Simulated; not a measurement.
# C3H7GaO2 at 3 levels of theory: results, times and hardware

C3H7GaO2 has 13 atoms, and is taken here as neutral and with spin multiplicity 1. A run at the CCSD(T)/def2-SVP level (137 basis functions) finished in 72 s, on 2 threads of an Intel Xeon at 2.5 GHz (Skylake/Cascade Lake). Every run below took under five minutes.

Neighbour distances include: Ga–O 1.83 Å, Ga–C 1.98 Å, C–O 1.34 to 1.42 Å, C–C 1.34 Å. Single points, computed with an electronic-structure code. Hardware for each run: 2 threads of an Intel Xeon at 2.5 GHz (Skylake/Cascade Lake).

| Method | Basis | Energy (hartree) | Correlation energy (hartree) | Wall time | Notes |
| --- | --- | --- | --- | --- | --- |
| MP2 | def2-TZVPP (301 functions) | −2191.93966 | −1.20057 | 25 s | 14 frozen orbitals |
| CCSD(T) | def2-SVP (137 functions) | −2191.23143 | −1.05853 | 72 s | 14 frozen orbitals |

No ratio is drawn from the two times, since the runs differ in settings.

Another geometry was used too. Neighbour distances include: Ga–O 1.73 Å, Ga–C 2.04 Å, C–O 1.35 to 1.43 Å, C–C 1.32 Å. Single point, run with an electronic-structure code. Settings: def2-SVP (137 functions); no search from other starts. r²SCAN-D4 took 5.1 s on 2 threads of an Intel Xeon at 2.5 GHz (Skylake/Cascade Lake). Result: energy −2193.17609 hartree, HOMO–LUMO gap 4.07 eV.

The CCSD(T)/def2-SVP run was launched with `dft run input.yaml --threads 2 --pin off --max-ram 5220MiB --events-out events.jsonl --progress --plain --runs-dir runs`.

Times are wall-clock times, each measured once on a host shared with other jobs, which makes it rough. The program was a development build of December 2026, and later builds may differ in speed. Unless noted, its times include a search for a lower state from other starts. The results hold for the settings shown, and need not be converged.
